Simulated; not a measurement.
# CH6AlNSSi: results and run times by method

CH6AlNSSi has 11 atoms, and is taken here as neutral and with spin multiplicity 1. A run at the CCSD(T)/def2-TZVPP level (272 basis functions) finished in 2.8 min, on 4 threads of an Arm Neoverse V1. Every run below took under five minutes.

Neighbour distances include: Al–S 2.45 Å, C–S 1.62 Å, Si–N 1.68 Å, Al–N 1.84 Å. Single points, computed with an electronic-structure code. Each one ran with 4 threads of an Arm Neoverse V1.

| Method | Basis | Energy (hartree) | Correlation energy (hartree) | HOMO–LUMO gap (eV) | Dipole (D) | Wall time | Notes |
| --- | --- | --- | --- | --- | --- | --- | --- |
| PBE-D4 | def2-TZVPP (272 functions) | −1026.11548 | – | 1.39 | 2.89 | 3.8 s | also forces |
| r²SCAN-D4 | def2-TZVPP (272 functions) | −1026.55787 | – | 1.69 | 3.13 | 7.0 s | also forces |
| PBE0-D4 | def2-TZVPP (272 functions) | −1026.20594 | – | 3.44 | – | 4.3 s |  |
| ωB97M-V | def2-TZVPP (272 functions) | −1026.58685 | – | 7.78 | 3.34 | 16 s | also forces |
| ωB97X-V | def2-TZVPP (272 functions) | −1026.51360 | – | 7.97 | – | 11 s |  |
| B2PLYP | def2-TZVPP (272 functions) | −1026.24526 | – | – | – | 8.5 s | 17 frozen orbitals |
| MP2 | def2-QZVPP (504 functions) | −1025.13737 | −0.79996 | – | – | 31 s | 17 frozen orbitals |
| CCSD(T) | def2-TZVPP (272 functions) | −1025.14077 | −0.83569 | – | – | 2.8 min | 17 frozen orbitals |

With matching settings and hardware, r²SCAN-D4/def2-TZVPP took about 1.8 times as long as PBE-D4/def2-TZVPP, and ωB97M-V/def2-TZVPP about 4.2 times. No ratio to PBE-D4/def2-TZVPP is drawn for the other higher levels, since the runs differ in settings.

The CCSD(T)/def2-TZVPP run was launched with `dft run in.yaml --threads 4 --pin off --events-out ev --progress --plain --max-ram 10444MiB`.

Times are wall-clock times, each measured once on a shared host, where other jobs can slow it. The times of the program are those of a development build of December 2026. Unless noted, its times include a search for a lower state from other starts. The results hold for the settings shown, and need not be converged.
